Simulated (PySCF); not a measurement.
C5H8F3PS: results and run times by method

C5H8F3PS (SMILES CCC[PH](=S)C(F)=C(F)F) has 18 atoms, and is taken here as neutral and with spin multiplicity 1. An NMR calculation at the B3LYP/pcSseg-1 level (224 basis functions) finished in 42 s in PySCF, on 1 thread of an Arm Neoverse V2. Every run below took under a minute.

Neighbour distances include: P–S 1.94 Å, C–P 1.82 to 1.83 Å, C–F 1.30 to 1.34 Å, C–C 1.34 to 1.52 Å. NMR calculations, run with PySCF 2.14.0 (with in-house routines). Settings: pcSseg-1 (224 functions); density fitting. Each one ran with 1 thread of an Arm Neoverse V2.

Method  Mean C shielding (ppm)  Mean H shielding (ppm)  HOMO–LUMO gap (eV)  Wall time  Notes
B3LYP   105.6                   29.15                   5.65                42 s
PBE0    112.4                   28.93                   6.50                46 s       continuum solvent, acetonitrile; also field gradients

No cost ratio is given, since the runs differ in settings.

Each time is the wall time of a single run on a shared host, where other jobs can slow it. The results hold for the settings shown, and need not be converged.
